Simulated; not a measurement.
# How long does r²SCAN take for KSe3?

The system is a crystal of composition KSe3. A relaxation of cell and atoms at the r²SCAN level (4 atoms, 4×4×4 k mesh) finished in 25 s, on 1 thread of an Arm Neoverse V2.

Starting cell: 4 atoms, space group Fm-3m, edges of 5.734 Å, angles of 60°, 33.33 Å³ per atom. Relaxations of cell and atoms, computed with an electronic-structure code. Settings: a 4×4×4 k mesh; no spin polarisation. Each one ran with 1 thread of an Arm Neoverse V2.
- PBE (plane waves to 420 eV with PAW): 10 s; relaxed volume 24.97 Å³/atom, no gap
- r²SCAN (plane waves to 500 eV with PAW): 25 s; relaxed volume 24.55 Å³/atom, no gap

No ratio is drawn from the two times, since the runs differ in settings.

The r²SCAN run was launched with `dft run input.yaml --threads 1 --pin off --max-ram 3072MiB --backend cpu --events-out ev --progress --plain --runs-dir out`.

Times are wall-clock times, each measured once on a shared host, where other jobs can slow it. The times of the program are those of a development build of December 2026. The results hold for the settings shown, and need not be converged.
